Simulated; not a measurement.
# AlSiH5SeO at 11 levels of theory: results, times and hardware

AlSiH5SeO (SMILES [OH][AlH][SiH2][SeH]) has 9 atoms, and is taken here as neutral and with spin multiplicity 1. A run at the CCSD(T)/def2-TZVPP level (233 basis functions) took 2.0 min, on 4 threads of an Arm Neoverse V2. Every run below took under five minutes.

Neighbour distances include: Si–Se 2.29 Å, Al–Si 2.44 Å, Al–O 1.70 Å, Se–H 1.47 Å. Single points, computed with an electronic-structure code. Each one ran with 4 threads of an Arm Neoverse V2.

| Method | Basis | Energy (hartree) | Correlation energy (hartree) | HOMO–LUMO gap (eV) | Dipole (D) | Wall time | Notes |
| --- | --- | --- | --- | --- | --- | --- | --- |
| LDA | def2-TZVPP (233 functions) | −3005.62686 | – | 3.28 | – | 1.2 s |  |
| revPBE-D4 | def2-TZVPP (233 functions) | −3011.51379 | – | 3.43 | – | 2.0 s |  |
| B97M-V | def2-TZVPP (233 functions) | −3011.24206 | – | 3.80 | – | 9.0 s |  |
| r²SCAN-D4 | def2-TZVPP (233 functions) | −3011.73306 | – | 3.87 | 2.55 | 5.5 s | also forces |
| HSE06-D4 | def2-TZVPP (233 functions) | −3011.22316 | – | 4.48 | – | 3.6 s |  |
| PBE0-D4 | def2-TZVPP (233 functions) | −3011.23690 | – | 5.24 | – | 3.3 s |  |
| r²SCANh-D4 | def2-TZVPP (233 functions) | −3011.72191 | – | 4.54 | – | 6.0 s |  |
| B2PLYP | def2-TZVPP (233 functions) | −3011.16594 | – | – | – | 5.5 s | 20 frozen orbitals |
| MP2 | def2-QZVPP (436 functions) | −3009.72719 | −1.05907 | – | – | 19 s | 20 frozen orbitals |
| RPA@PBE | def2-TZVPP (233 functions) | −3009.72838 | −1.18912 | – | – | 4.7 s | 20 frozen orbitals |
| CCSD(T) | def2-TZVPP (233 functions) | −3009.38676 | −0.78573 | – | – | 2.0 min | 20 frozen orbitals |

At the same numerical settings on the same kind of machine, B2PLYP/def2-TZVPP took about 4.6 times as long as LDA/def2-TZVPP, RPA@PBE/def2-TZVPP about 3.9 times and CCSD(T)/def2-TZVPP about 99 times. No ratio to LDA/def2-TZVPP is drawn for r²SCAN-D4/def2-TZVPP or MP2/def2-QZVPP, since the runs differ in settings.

Each time is the wall time of a single run on a shared host, where other jobs can slow it. The times of the program are those of a development build of December 2026. Unless noted, its times include a search for a lower state from other starts. Results belong to these settings; their convergence is not shown here.
